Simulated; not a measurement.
AlSiH3SO: results and run times by method

AlSiH3SO has 7 atoms, and is taken here as neutral and with spin multiplicity 1. A run at the CCSD(T)/def2-TZVPP level (199 basis functions) finished in 58 s, on 2 threads of an Arm Neoverse V1. Every run below took under a minute.

Neighbour distances include: Si–S 2.21 Å, Al–S 2.17 Å, Al–Si 2.30 Å, Al–O 1.68 Å. Single points, run with an electronic-structure code. Settings: def2-TZVPP (199 functions). Each one ran with 2 threads of an Arm Neoverse V1.

Method     Energy (hartree)  Correlation energy (hartree)  HOMO–LUMO gap (eV)  Wall time  Notes
PBE-D4     −1006.77100       –                             –                   2.8 s
r²SCAN-D4  −1007.18838       –                             –                   6.5 s
B3LYP-D4   −1007.36957       –                             –                   3.5 s
PBE0-D4    −1006.85202       –                             5.26                4.1 s
ωB97M-V    −1007.21884       –                             –                   13 s
CCSD(T)    −1005.81567       −0.66542                      –                   58 s       16 frozen orbitals

With matching settings and hardware, r²SCAN-D4 took about 2.4 times as long as PBE-D4, ωB97M-V about 4.5 times and CCSD(T) about 21 times.

The CCSD(T) run was launched with:
    dft run in.yaml --threads 2 --pin off --events-out ev --progress --plain --max-ram 4352MiB

Times are wall-clock times, each measured once on a shared host, where other jobs can slow it. The program was a development build of December 2026, and later builds may differ in speed. Unless noted, its times include a search for a lower state from other starts. The results hold for the settings shown, and need not be converged.
